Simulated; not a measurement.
# Timings for GaH2O2: PBE, CCSD(T) and more

GaH2O2 has 5 atoms, and is taken here with a charge of −1 and with spin multiplicity 1. A run at the CCSD(T)/def2-TZVPPD level (168 basis functions) finished in 44 s, on 2 threads of an Arm Neoverse V2.

Neighbour distances: Ga–O 1.72 Å, O–H 0.96 to 1.02 Å. No bond of normal length joins GaO and H2O, which come within 1.56 Å. Single points, computed with an electronic-structure code. Settings: def2-TZVPPD (168 functions). Each one ran with 2 threads of an Arm Neoverse V2.
- PBE-D4: 1.4 s; energy −2076.21161 hartree
- r²SCAN-D4: 2.7 s; energy −2076.56411 hartree
- B3LYP-D4: 2.4 s; energy −2076.71283 hartree
- PBE0-D4: 1.9 s; energy −2076.23204 hartree, HOMO–LUMO gap 4.98 eV
- ωB97M-V: 6.0 s; energy −2076.49889 hartree
- CCSD(T) (11 frozen orbitals): 44 s; energy −2075.01233 hartree, correlation energy −0.77608 hartree

At the same numerical settings on the same kind of machine, r²SCAN-D4 took about 2.0 times as long as PBE-D4, ωB97M-V about 4.5 times and CCSD(T) about 32 times.

The CCSD(T) run was launched with `dft run in.yaml --threads 2 --pin off --events-out ev --progress --plain --max-ram 4352MiB`.

Times are wall-clock times, each measured once on a host shared with other jobs, which makes it rough. The times of the program are those of a development build of December 2026. Unless noted, its times include a search for a lower state from other starts. Results belong to these settings; their convergence is not shown here.
